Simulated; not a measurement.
# Timings for Hf3Pt: PBE and r²SCAN

The system is a crystal of composition Hf3Pt. A relaxation of cell and atoms at the r²SCAN level (4 atoms, 4×4×4 k mesh) needed 43 s, on 1 thread of an Arm Neoverse V1. Every run below took under a minute.

Starting cell: 4 atoms, space group Fm-3m, edges of 4.943 Å, angles of 60°, 21.35 Å³ per atom. Relaxations of cell and atoms, computed with an electronic-structure code. Settings: a 4×4×4 k mesh; no spin polarisation. Each run used 1 thread of an Arm Neoverse V1.
- PBE (plane waves to 420 eV with PAW): 17 s; relaxed volume 19.59 Å³/atom, no gap
- r²SCAN (plane waves to 500 eV with PAW): 43 s; relaxed volume 19.21 Å³/atom, no gap

No ratio is drawn from the two times, since the runs differ in settings.

The r²SCAN run was launched with `dft run input.yaml --threads 1 --pin off --max-ram 3072MiB --backend cpu --events-out ev --progress --plain --runs-dir out`.

Times are wall-clock times, each measured once on a host shared with other jobs, which makes it rough. The times of the program are those of a development build of December 2026. The results hold for the settings shown, and need not be converged.
